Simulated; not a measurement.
# How long does RPA@PBE take for C7H8AgN?

C7H8AgN has 17 atoms, and is taken here as neutral and with spin multiplicity 1. A run at the RPA@PBE/def2-TZVP level (336 basis functions) needed 12 s, on 4 threads of an Intel Xeon Platinum 8488C (Sapphire Rapids), building on an earlier run. Every run below took under a minute.

Neighbour distances include: Ag–N 2.18 Å, Ag–C 2.04 Å, C–N 1.35 Å, C–C 1.35 to 1.40 Å. Single points, run with an electronic-structure code. Settings: def2-TZVP (336 functions); no search from other starts; core potential; started from an earlier run. Each run used 4 threads of an Intel Xeon Platinum 8488C (Sapphire Rapids).

| Method | Energy (hartree) | Correlation energy (hartree) | HOMO–LUMO gap (eV) | Dipole (D) | Wall time | Notes |
| --- | --- | --- | --- | --- | --- | --- |
| PBE-D4 | −473.00126 | – | 1.70 | 8.03 | 3.7 s | also forces |
| B97M-V | −473.38100 | – | 1.99 | – | 11 s |  |
| r²SCAN-D4 | −473.25264 | – | 1.96 | – | 5.0 s |  |
| BHLYP-D4 | −473.09640 | – | 5.50 | – | 6.0 s |  |
| CAM-B3LYP-D4 | −473.18545 | – | 5.92 | – | 6.5 s |  |
| PBE0-D4 | −472.99777 | – | 3.53 | – | 5.5 s |  |
| MP2 | −472.16777 | −1.80952 | – | – | 9.5 s | 8 frozen orbitals |
| RPA@PBE | −472.97938 | −2.71975 | – | – | 12 s | 8 frozen orbitals |

No ratio to PBE-D4 is drawn for the higher levels, since the runs differ in settings.

The RPA@PBE run was launched with `dft run in.yaml --threads 4 --pin off --events-out ev --progress --plain --max-ram 4787MiB`.

Times are wall-clock times, each measured once on a host shared with other jobs, which makes it rough. The program was a development build of December 2026, and later builds may differ in speed. Results belong to these settings; their convergence is not shown here.
